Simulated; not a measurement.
# What PBE and r²SCAN cost for Mg3Cd2Se5

The system is a crystal of composition Mg3Cd2Se5. A run at the r²SCAN level (10 atoms, 12×12×12 k mesh) needed 10 min, on 4 threads of an Arm Neoverse V1.

Cell: 10 atoms, space group R-3m, edges of 16.366 Å, angles of 13.9°, 22.02 Å³ per atom. Single points with forces and stress, computed with an electronic-structure code. Settings: no spin polarisation. Each one ran with 4 threads of an Arm Neoverse V1.

| Method | Basis | k mesh | Gap (eV) | Pressure (GPa) | Largest force (eV/Å) | Wall time | Notes |
| --- | --- | --- | --- | --- | --- | --- | --- |
| PBE | PAW, 420 eV | 6×6×6 | 0.45 | 0.0 | 0.005 | 9.6 s |  |
| r²SCAN | PAW, 500 eV | 12×12×12 | 0.96 | −1.5 | 0.053 | 10 min | also bands on a path, DOS, Bader charges, populations and fields on a grid |

No ratio is drawn from the two times, since the runs differ in settings.

The r²SCAN run was launched with `dft run input.yaml --threads 4 --pin off --max-ram 8192MiB --backend cpu --events-out ev --progress --plain --runs-dir out`.

Each time is the wall time of a single run on a host shared with other jobs, which makes it rough. The times of the program are those of a development build of December 2026. Gaps are read on the k mesh, which can miss the band edges. Results belong to these settings; their convergence is not shown here.
